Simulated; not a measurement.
# The cost of calculations on CH3BO3

CH3BO3 (SMILES O=CB(O)O) has 8 atoms, and is taken here as neutral and with spin multiplicity 1. A run at the CCSD(T)/def2-TZVPP level (197 basis functions) took 31 s, on 2 threads of an Intel Xeon 6975P-C (Granite Rapids). Every run below took under a minute.

Neighbour distances include: C–O 1.21 Å, B–O 1.35 Å, B–C 1.61 Å, O–H 0.96 to 0.97 Å. Single points, computed with an electronic-structure code. Each run used 2 threads of an Intel Xeon 6975P-C (Granite Rapids).

| Method | Basis | Energy (hartree) | Correlation energy (hartree) | HOMO–LUMO gap (eV) | Dipole (D) | Wall time | Notes |
| --- | --- | --- | --- | --- | --- | --- | --- |
| LDA | def2-TZVPP (197 functions) | −288.40966 | – | 2.62 | – | 0.75 s |  |
| revPBE-D4 | def2-TZVPP (197 functions) | −290.57704 | – | 2.80 | – | 1.2 s |  |
| B97M-V | def2-TZVPP (197 functions) | −290.59483 | – | 3.48 | – | 4.3 s |  |
| r²SCAN-D4 | def2-TZVPP (197 functions) | −290.50441 | – | 3.22 | 1.65 | 2.4 s | also forces |
| CAM-B3LYP-D4 | def2-TZVPP (197 functions) | −290.55352 | – | 8.19 | – | 1.9 s |  |
| HSE06-D4 | def2-TZVPP (197 functions) | −290.32041 | – | 4.67 | – | 1.8 s |  |
| PBE0-D4 | def2-TZVPP (197 functions) | −290.33428 | – | 5.47 | – | 1.8 s |  |
| B2PLYP | def2-TZVPP (197 functions) | −290.45590 | – | – | – | 3.1 s | 5 frozen orbitals |
| MP2 | def2-QZVPP (375 functions) | −290.15742 | −1.02722 | – | – | 13 s | 5 frozen orbitals |
| RPA@PBE | def2-TZVPP (197 functions) | −290.52932 | −1.46915 | – | – | 3.1 s | 5 frozen orbitals |
| CCSD(T) | def2-TZVPP (197 functions) | −290.12167 | −1.00491 | – | – | 31 s | 5 frozen orbitals |

On like hardware and at like settings, B2PLYP/def2-TZVPP took about 2.6 times as long as revPBE-D4/def2-TZVPP, RPA@PBE/def2-TZVPP about 2.6 times and CCSD(T)/def2-TZVPP about 25 times. No ratio to revPBE-D4/def2-TZVPP is drawn for r²SCAN-D4/def2-TZVPP or MP2/def2-QZVPP, since the runs differ in settings.

Neighbour distances at the start include: C–O 1.23 Å, B–O 1.36 Å, B–C 1.61 Å, O–H 0.98 to 0.99 Å. Geometry optimisations, run with an electronic-structure code.

| Method | Basis | Energy (hartree) | Dipole (D) | Wall time | Hardware |
| --- | --- | --- | --- | --- | --- |
| r²SCAN-D4 | def2-SVP (85 functions) | −290.15530 | 1.62 | 30 s | 1 thread, Intel Xeon Platinum 8259CL (Cascade Lake) |
| PBE0-D4 | def2-TZVP (173 functions) | −290.33110 | 1.63 | 15 s | 2 threads, Intel Xeon 6975P-C (Granite Rapids) |

No ratio is drawn from the two times, since the runs differ in hardware and settings.

The CCSD(T)/def2-TZVPP run was launched with `dft run in.yaml --threads 2 --pin off --events-out ev --progress --plain --max-ram 4352MiB`.

Times are wall-clock times, each measured once on a shared host, where other jobs can slow it. The times of the program are those of a development build of December 2026. Unless noted, its times include a search for a lower state from other starts. Results belong to these settings; their convergence is not shown here.
